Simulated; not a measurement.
# C2H9AlSe at 2 levels of theory: results, times and hardware

C2H9AlSe (SMILES C[Se+](C)[AlH3-]) has 13 atoms, and is taken here as neutral and with spin multiplicity 1. A run at the r²SCAN-D4/def2-SVP level (123 basis functions) needed 3.3 s, on 2 threads of an Arm Neoverse V1. Every run below took under ten seconds.

Neighbour distances: Al–Se 2.58 Å, C–Se 1.94 Å, Al–H 1.57 to 1.58 Å, C–H 1.09 Å. Single points, run with an electronic-structure code. Each run used 2 threads of an Arm Neoverse V1.
- r²SCAN-D4 (def2-SVP, 123 functions; no search from other starts): 3.3 s; energy −2725.07294 hartree, HOMO–LUMO gap 5.76 eV
- HF (STO-3G, 46 functions): 0.26 s; energy −2692.60319 hartree

No cost ratio is given, since the runs differ in settings.

The r²SCAN-D4/def2-SVP run was launched with `dft run input.yaml --threads 2 --pin off --max-ram 5220MiB --events-out events.jsonl --progress --plain --runs-dir runs`.

Times are wall-clock times, each measured once on a host shared with other jobs, which makes it rough. The times of the program are those of a development build of December 2026. Unless noted, its times include a search for a lower state from other starts. The results hold for the settings shown, and need not be converged.
